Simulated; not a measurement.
# What PBE and CCSDT(Q) cost for BGeSiH

BGeSiH has 4 atoms, and is taken here with a charge of +1 and with spin multiplicity 4, which need not be its ground state. A run at the CCSDT(Q)/cc-pVTZ level (121 basis functions) finished in 40 s, on one NVIDIA H100 GPU and 2 threads of an AMD EPYC 7R13 (Zen 3). Every run below took under a minute.

Neighbour distances: Ge–Si 2.25 Å, B–Ge 2.04 Å, B–Si 1.95 Å, Si–H 1.49 Å. Single points, computed with an electronic-structure code.

| Method | Basis | Energy (hartree) | Correlation energy (hartree) | Wall time | Hardware | Notes |
| --- | --- | --- | --- | --- | --- | --- |
| PBE | cc-pVTZ (121 functions) | −2391.02999 | – | 9.5 s | 1 × NVIDIA H100 + 2 threads, AMD EPYC 7R13 (Zen 3) | unrestricted |
| r²SCAN | cc-pVTZ (121 functions) | −2391.47931 | – | 14 s | 1 × NVIDIA H100 + 2 threads, AMD EPYC 7R13 (Zen 3) | unrestricted |
| HF | cc-pVTZ (121 functions) | −2389.19976 | – | 10 s | 1 thread, AMD EPYC 7R13 (Zen 3) | unrestricted |
| B3LYP | cc-pVTZ (121 functions) | −2391.59260 | – | 15 s | 1 × NVIDIA H100 + 2 threads, AMD EPYC 7R13 (Zen 3) | unrestricted |
| PBE0 | cc-pVTZ (121 functions) | −2391.11119 | – | 12 s | 1 × NVIDIA H100 + 2 threads, AMD EPYC 7R13 (Zen 3) | unrestricted |
| ωB97M-V | cc-pVTZ (121 functions) | −2391.37792 | – | 13 s | 1 × NVIDIA H100 + 2 threads, AMD EPYC 7R13 (Zen 3) | unrestricted |
| B2PLYP | cc-pVTZ (121 functions) | −2390.96679 | – | 11 s | 1 × NVIDIA H100 + 2 threads, AMD EPYC 7R13 (Zen 3) | 20 frozen orbitals; unrestricted |
| RPA@PBE | cc-pVTZ (121 functions) | −2389.61644 | −0.45907 | 12 s | 1 × NVIDIA H100 + 2 threads, AMD EPYC 7R13 (Zen 3) | 20 frozen orbitals; unrestricted |
| MRCISD+Q(11,7) | STO-3G (33 functions) | −2362.06672 | – | 4.4 s | 1 thread, Intel Xeon Platinum 8488C (Sapphire Rapids) | restricted open-shell |
| CCSD(T) | cc-pVTZ (121 functions) | −2389.47423 | −0.27444 | 11 s | 1 × NVIDIA H100 + 2 threads, AMD EPYC 7R13 (Zen 3) | 20 frozen orbitals; unrestricted |
| CCSDT(Q) | cc-pVTZ (121 functions) | −2389.47755 | −0.27776 | 40 s | 1 × NVIDIA H100 + 2 threads, AMD EPYC 7R13 (Zen 3) | 20 frozen orbitals; unrestricted |

No ratio to PBE/cc-pVTZ is drawn for the higher levels, because of different hardware or settings or searches for a lower state. CCSDT(Q)/cc-pVTZ lies 3.32 millihartree below CCSD(T)/cc-pVTZ. A busy host probably lengthened several of these runs.

The CCSDT(Q)/cc-pVTZ run was launched with `dft run in.yaml --threads 2 --pin off --events-out ev --progress --plain --max-ram 24576MiB --backend cuda --devices 0, --max-vram 18GiB`.

Each time is the wall time of a single run on a host shared with other jobs, which makes it rough. Other jobs may have used the GPU too. The program was a development build of December 2026, and later builds may differ in speed. Unless noted, its times include a search for a lower state from other starts. The results hold for the settings shown, and need not be converged.
